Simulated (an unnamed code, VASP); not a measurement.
# Timings for IrCd: PBE and r²SCAN

The system is a crystal of composition IrCd. A run at the r²SCAN level (2 atoms, 8×8×8 k mesh) needed 60 s in VASP, with 1 MPI rank on an Intel Xeon 6975P-C (Granite Rapids).

Starting cell: 2 atoms, space group P4/mmm, edges of 2.869, 2.869 and 4.124 Å, angles of 90°, 16.98 Å³ per atom. Relaxation of cell and atoms, run with the unnamed code. Further output: fields on a grid. Settings: plane waves to 420 eV with PAW; a 14×14×10 k mesh; no spin polarisation; PBE. Result: relaxed volume 16.97 Å³/atom, no gap.

Another cell: 2 atoms, space group P4/mmm, edges of 3.061, 3.061 and 3.672 Å, angles of 90°, 17.21 Å³ per atom. Single point with forces and stress, computed with VASP 6.6.1. Settings: plane waves to 550 eV with PAW (Cd, Ir); an 8×8×8 k mesh; no spin polarisation. r²SCAN took 60 s with 1 MPI rank on an Intel Xeon 6975P-C (Granite Rapids). Result: no gap, pressure −5.0 GPa.

The time of r²SCAN includes a first step with PBE, which took 18 s. A busy host probably lengthened the run of r²SCAN.

Each step of the r²SCAN run was launched with `mpirun -np 1 vasp_std > vasp.out`.

Each time is the wall time of a single run on a host shared with other jobs, which makes it rough. The unnamed code was a development build of December 2026. The results hold for the settings shown, and need not be converged.
